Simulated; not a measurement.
# How long does PBE0 take for Ga10As10H28?

Ga10As10H28 has 48 atoms, and is taken here with a charge of −1 and with spin multiplicity 2. A run at the PBE0-D4/def2-TZVP level (1128 basis functions) needed 53 s, on one NVIDIA H100 GPU and 11 threads of an AMD EPYC 7R13 (Zen 3). Every run below took under a minute.

Neighbour distances: Ga–As 2.43 to 2.52 Å, As–H 1.51 Å, Ga–H 1.56 to 1.57 Å. Single points, computed with an electronic-structure code. Settings: def2-TZVP (1128 functions); unrestricted; no search from other starts; density fitting. Each one ran with one NVIDIA H100 GPU and 11 threads of an AMD EPYC 7R13 (Zen 3).
- PBE-D4 (started from an earlier run): 19 s; energy −41618.45833 hartree
- PBE0-D4: 53 s; energy −41619.53894 hartree

No cost ratio is given, since the runs differ in settings. The highest filled level lies above zero in at least one run, where the extra charge is then held only by the finite basis.

The PBE0-D4 run was launched with `dft run in.yaml --threads 11 --pin off --events-out ev --progress --plain --max-ram 110592MiB --backend cuda --devices 0, --max-vram 75GiB`.

Each time is the wall time of a single run on a host shared with other jobs, which makes it rough. The program was a development build of December 2026, and later builds may differ in speed. The results hold for the settings shown, and need not be converged.
